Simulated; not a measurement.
# What BLYP and r²SCAN cost for CH7GaS

CH7GaS has 10 atoms, and is taken here as neutral and with spin multiplicity 1. A geometry optimisation at the r²SCAN-D4/def2-SVP level (99 basis functions) took 15 s, on 4 threads of an Arm Neoverse V2. Every run below took under a minute.

Neighbour distances at the start include: Ga–S 2.26 Å, Ga–C 1.96 Å, Ga–H 1.56 Å, S–H 1.35 Å. No bond of normal length joins CH5GaS and H2, which come within 2.46 Å. Geometry optimisation, computed with an electronic-structure code. Settings: def2-SVP (99 functions). r²SCAN-D4 took 15 s on 4 threads of an Arm Neoverse V2. Result: energy −2364.90202 hartree, dipole 2.19 D.

Neighbour distances at the start include: Ga–S 2.26 Å, Ga–C 1.99 Å, Ga–H 1.58 Å, S–H 1.37 Å. No bond of normal length joins CH5GaS and H2, which come within 2.47 Å. Geometry optimisation, run with an electronic-structure code. Settings: def2-SVP (99 functions). BLYP took 37 s on 2 threads of an Arm Neoverse V1. Result: energy −2364.98201 hartree, dipole 1.98 D.

The r²SCAN-D4 run was launched with `dft run input.yaml --threads 4 --pin off --max-ram 5120MiB --backend cpu --events-out ev --progress --plain --runs-dir out`.

Times are wall-clock times, each measured once on a shared host, where other jobs can slow it. The program was a development build of December 2026, and later builds may differ in speed. Unless noted, its times include a search for a lower state from other starts. The results hold for the settings shown, and need not be converged.
